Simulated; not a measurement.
# The cost of calculations on RuCu4

RuCu4 has 5 atoms, and is taken here with a charge of −1 and with spin multiplicity 2. A run at the RPA@PBE/def2-TZVPD level (232 basis functions) needed 75 s, on 4 threads of an Arm Neoverse V2, building on an earlier run.

Neighbour distances: Ru–Cu 2.43 to 2.45 Å, Cu–Cu 2.42 to 2.60 Å. Single points, computed with an electronic-structure code. Settings: unrestricted; no search from other starts. Hardware for each run: 4 threads of an Arm Neoverse V2.
- PBE-D4 (def2-TZVPD, 232 functions; core potential; started from an earlier run; also forces): 82 s; energy −6656.19059 hartree
- HF (STO-3G, 99 functions): 29 s; energy −10879.88234 hartree
- PBE0-D4 (def2-TZVPD, 232 functions; core potential; started from an earlier run): 62 s; energy −6656.08408 hartree
- B2PLYP (def2-TZVPD, 232 functions; 36 frozen orbitals; core potential; started from an earlier run): 62 s; energy −6655.72171 hartree
- MP2 (def2-TZVPD, 232 functions; 36 frozen orbitals; core potential; started from an earlier run): 2.0 min; energy −6652.06125 hartree, correlation energy −2.22311 hartree
- RPA@PBE (def2-TZVPD, 232 functions; 36 frozen orbitals; core potential; started from an earlier run): 75 s; energy −6652.43948 hartree, correlation energy −2.95561 hartree

No ratio to PBE-D4/def2-TZVPD is drawn for the higher levels, since the runs differ in settings. The highest filled level lies above zero in at least one run, where the extra charge is then held only by the finite basis. ⟨S²⟩ of the unrestricted determinant reaches 7.85, against 0.75 for a pure spin state.

The RPA@PBE/def2-TZVPD run was launched with `dft run in.yaml --threads 4 --pin off --events-out ev --progress --plain --max-ram 4787MiB`.

Times are wall-clock times, each measured once on a host shared with other jobs, which makes it rough. The program was a development build of December 2026, and later builds may differ in speed. The results hold for the settings shown, and need not be converged.
